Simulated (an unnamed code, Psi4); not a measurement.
# The cost of calculations on Si2H2OF

Si2H2OF (SMILES F[Si]1O[SiH2]1) has 6 atoms, and is taken here as neutral and with spin multiplicity 2.

Neighbour distances: Si–Si 2.38 Å, Si–F 1.64 Å, Si–O 1.62 to 1.74 Å, Si–H 1.45 Å. Single points, computed with the unnamed code. Settings: unrestricted. Hardware for each run: 1 thread of an Intel Xeon at 2.5 GHz (Skylake/Cascade Lake).
- r²SCAN-D4 (def2-SVP, 74 functions; no search from other starts): 7.5 s; energy −754.83461 hartree
- HF (STO-3G, 30 functions): 1.5 s; energy −744.20241 hartree

No cost ratio is given, since the runs differ in settings.

Another geometry was used too. Neighbour distances: Si–Si 2.17 Å, Si–F 1.58 Å, Si–O 1.65 to 1.72 Å, Si–H 1.48 Å. Single point, computed with Psi4 1.11. Settings: def2-SVP (74 functions); unrestricted; density fitting. B3LYP-D3(BJ) result: energy −755.00323 hartree, dipole 1.70 D.

The B3LYP-D3(BJ)/def2-SVP run was launched with `psi4 -i fh2osi2.in -o fh2osi2.out -n 1`.

Times are wall-clock times, each measured once on a shared host, where other jobs can slow it. The unnamed code was a development build of December 2026, and later builds may differ in speed. Unless noted, its times include a search for a lower state from other starts. The results hold for the settings shown, and need not be converged.
